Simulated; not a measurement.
# Au4Cu: results and run times by method

Au4Cu has 5 atoms, and is taken here with a charge of −1 and with spin multiplicity 1. A run at the RPA@PBE/def2-TZVPD level (220 basis functions) needed 15 s, on 4 threads of an Arm Neoverse V1, building on an earlier run. Every run below took under a minute.

Neighbour distances: Au–Au 2.56 to 2.63 Å, Au–Cu 2.40 to 2.54 Å. Single points, computed with an electronic-structure code. Settings: def2-TZVPD (220 functions); no search from other starts; core potential; started from an earlier run. Each one ran with 4 threads of an Arm Neoverse V1.

| Method | Energy (hartree) | Correlation energy (hartree) | HOMO–LUMO gap (eV) | Wall time | Notes |
| --- | --- | --- | --- | --- | --- |
| PBE-D4 | −2183.66084 | – | 1.40 | 5.5 s | also forces |
| r²SCAN-D4 | −2183.94145 | – | 1.60 | 11 s |  |
| B3LYP-D4 | −2183.97496 | – | 2.76 | 9.0 s |  |
| HSE06-D4 | −2183.43969 | – | 2.37 | 8.0 s |  |
| PBE0-D4 | −2183.44312 | – | 3.07 | 10 s |  |
| MP2 | −2180.51858 | −2.26978 | – | 8.0 s | 9 frozen orbitals |
| RPA@PBE | −2180.91906 | −2.81781 | – | 15 s | 9 frozen orbitals |

No ratio to PBE-D4 is drawn for the higher levels, since the runs differ in settings.

The RPA@PBE run was launched with `dft run in.yaml --threads 4 --pin off --events-out ev --progress --plain --max-ram 4787MiB`.

Times are wall-clock times, each measured once on a host shared with other jobs, which makes it rough. The times of the program are those of a development build of December 2026. Results belong to these settings; their convergence is not shown here.
